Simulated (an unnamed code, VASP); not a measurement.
What r²SCAN cost for Be3Se2O

The system is a crystal of composition Be3Se2O. A run at the r²SCAN level (6 atoms, 10×10×10 k mesh) took 77 s in the unnamed code, on 1 thread of an Arm Neoverse V2.

Starting cell: 6 atoms, space group Imm2, edges of 5.889 Å, angles of 146.4°, 60° and 131.8°, 13.90 Å³ per atom. Relaxation of cell and atoms, computed with VASP 6.6.1. Settings: plane waves to 520 eV with PAW (Be, O, Se); a 5×5×5 k mesh; no spin polarisation; PBE. Result: relaxed volume 13.41 Å³/atom, gap 1.71 eV.

Another cell: 6 atoms, space group Imm2, edges of 5.843 Å, angles of 146.1°, 59° and 133.2°, 13.39 Å³ per atom. Single point with forces and stress, run with the unnamed code. Settings: plane waves to 500 eV with PAW; a 10×10×10 k mesh; no spin polarisation. r²SCAN took 77 s on 1 thread of an Arm Neoverse V2. Result: gap 1.94 eV, pressure −1.2 GPa, largest force 0.125 eV/Å.

The r²SCAN run was launched with:
    dft run input.yaml --threads 1 --pin off --max-ram 2560MiB --backend cpu --events-out ev --progress --plain --runs-dir out

Each time is the wall time of a single run on a shared host, where other jobs can slow it. The unnamed code was a development build of December 2026, and later builds may differ in speed. Gaps are read on the k mesh, which can miss the band edges. The results hold for the settings shown, and need not be converged.
